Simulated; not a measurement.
C3H5S: results and run times by method

C3H5S has 9 atoms, and is taken here with a charge of +1 and with spin multiplicity 1. A run at the CCSD(T)/def2-TZVPP level (205 basis functions) took 62 s, on 2 threads of an Arm Neoverse V2. Every run below took under five minutes.

Neighbour distances: C–S 1.49 Å, C–C 1.42 to 1.54 Å, C–H 1.09 to 1.10 Å. Single points, run with an electronic-structure code. Settings: def2-TZVPP (205 functions). Hardware for each run: 2 threads of an Arm Neoverse V2.

Method     Energy (hartree)  Correlation energy (hartree)  HOMO–LUMO gap (eV)  Wall time  Notes
PBE-D4     −514.93669        –                             –                   2.1 s
r²SCAN-D4  −515.16173        –                             –                   4.5 s
B3LYP-D4   −515.29073        –                             –                   2.6 s
PBE0-D4    −514.97703        –                             6.90                2.7 s
ωB97M-V    −515.17741        –                             –                   8.5 s
CCSD(T)    −514.52783        −0.72206                      –                   62 s       8 frozen orbitals

At the same numerical settings on the same kind of machine, r²SCAN-D4 took about 2.1 times as long as PBE-D4, ωB97M-V about 4.1 times and CCSD(T) about 30 times.

The CCSD(T) run was launched with:
    dft run in.yaml --threads 2 --pin off --events-out ev --progress --plain --max-ram 4352MiB

Times are wall-clock times, each measured once on a shared host, where other jobs can slow it. The times of the program are those of a development build of December 2026. Unless noted, its times include a search for a lower state from other starts. The results hold for the settings shown, and need not be converged.
